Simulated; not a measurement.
# Timings for CH6BInSi: r²SCAN, CCSD(T) and more

CH6BInSi has 10 atoms, and is taken here as neutral and with spin multiplicity 1. A run at the CCSD(T)/def2-SVP level (102 basis functions) needed 9.6 s, on 2 threads of an Intel Xeon Platinum 8259CL (Cascade Lake). Every run below took under a minute.

Neighbour distances include: In–C 2.55 Å, In–B 2.42 Å, Si–C 1.91 Å, B–Si 1.95 Å. Single points, computed with an electronic-structure code. Settings: core potential. Hardware for each run: 2 threads of an Intel Xeon Platinum 8259CL (Cascade Lake).
- MP2 (def2-TZVPP, 238 functions; 11 frozen orbitals): 9.9 s; energy −544.89751 hartree, correlation energy −0.70984 hartree
- CCSD(T) (def2-SVP, 102 functions; 11 frozen orbitals): 9.6 s; energy −544.50837 hartree, correlation energy −0.49764 hartree

No ratio is drawn from the two times, since the runs differ in settings.

Another geometry was used too. Neighbour distances include: In–C 2.53 Å, In–B 2.63 Å, Si–C 1.95 Å, B–Si 1.92 Å. Single point, computed with an electronic-structure code. Settings: def2-SVP (102 functions); no search from other starts; core potential. r²SCAN-D4 took 1.8 s on 2 threads of an Intel Xeon Platinum 8259CL (Cascade Lake). Result: energy −546.03411 hartree, HOMO–LUMO gap 3.11 eV.

The CCSD(T)/def2-SVP run was launched with `dft run input.yaml --threads 2 --pin off --max-ram 4350MiB --events-out events.jsonl --progress --plain --runs-dir runs`.

Each time is the wall time of a single run on a host shared with other jobs, which makes it rough. The times of the program are those of a development build of December 2026. Unless noted, its times include a search for a lower state from other starts. The results hold for the settings shown, and need not be converged.
